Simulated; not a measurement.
How long does CCSD(T) take for C3H9NO?

C3H9NO (SMILES CC(C)(N)O) has 14 atoms, and is taken here as neutral and with spin multiplicity 1. A run at the CCSD(T)/def2-TZVPP level (281 basis functions) finished in 5.8 min, on 4 threads of an Arm Neoverse V1. Every run below took under ten minutes.

Neighbour distances include: C–O 1.42 Å, C–N 1.45 Å, C–C 1.52 to 1.53 Å, O–H 0.96 Å. Single points, run with an electronic-structure code. Each one ran with 4 threads of an Arm Neoverse V1.

Method     Basis                       Energy (hartree)  Correlation energy (hartree)  HOMO–LUMO gap (eV)  Dipole (D)  Wall time  Notes
LDA        def2-TZVPP (281 functions)  −247.69909        –                             5.24                –           2.8 s
BLYP-D4    def2-TZVPP (281 functions)  −249.72973        –                             5.19                –           3.2 s
B97M-V     def2-TZVPP (281 functions)  −249.78716        –                             5.94                –           13 s
r²SCAN-D4  def2-TZVPP (281 functions)  −249.67588        –                             6.31                2.46        7.5 s      also forces
BHLYP-D4   def2-TZVPP (281 functions)  −249.67703        –                             9.65                –           5.0 s
HSE06-D4   def2-TZVPP (281 functions)  −249.51914        –                             6.83                –           5.5 s
PBE0-D4    def2-TZVPP (281 functions)  −249.53361        –                             7.61                –           5.0 s
PBE-QIDH   def2-TZVPP (281 functions)  −249.49523        –                             –                   –           10 s       5 frozen orbitals
MP2        def2-QZVPP (555 functions)  −249.32336        −1.05528                      –                   –           58 s       5 frozen orbitals
RPA@PBE    def2-TZVPP (281 functions)  −249.80318        −1.59711                      –                   –           9.5 s      5 frozen orbitals
CCSD(T)    def2-TZVPP (281 functions)  −249.32331        −1.06726                      –                   –           5.8 min    5 frozen orbitals

On like hardware and at like settings, PBE-QIDH/def2-TZVPP took about 3.6 times as long as LDA/def2-TZVPP, RPA@PBE/def2-TZVPP about 3.4 times and CCSD(T)/def2-TZVPP about 130 times. No ratio to LDA/def2-TZVPP is drawn for r²SCAN-D4/def2-TZVPP or MP2/def2-QZVPP, since the runs differ in settings.

The CCSD(T)/def2-TZVPP run was launched with:
    dft run in.yaml --threads 4 --pin off --events-out ev --progress --plain --max-ram 10444MiB

Each time is the wall time of a single run on a host shared with other jobs, which makes it rough. The times of the program are those of a development build of December 2026. Unless noted, its times include a search for a lower state from other starts. The results hold for the settings shown, and need not be converged.
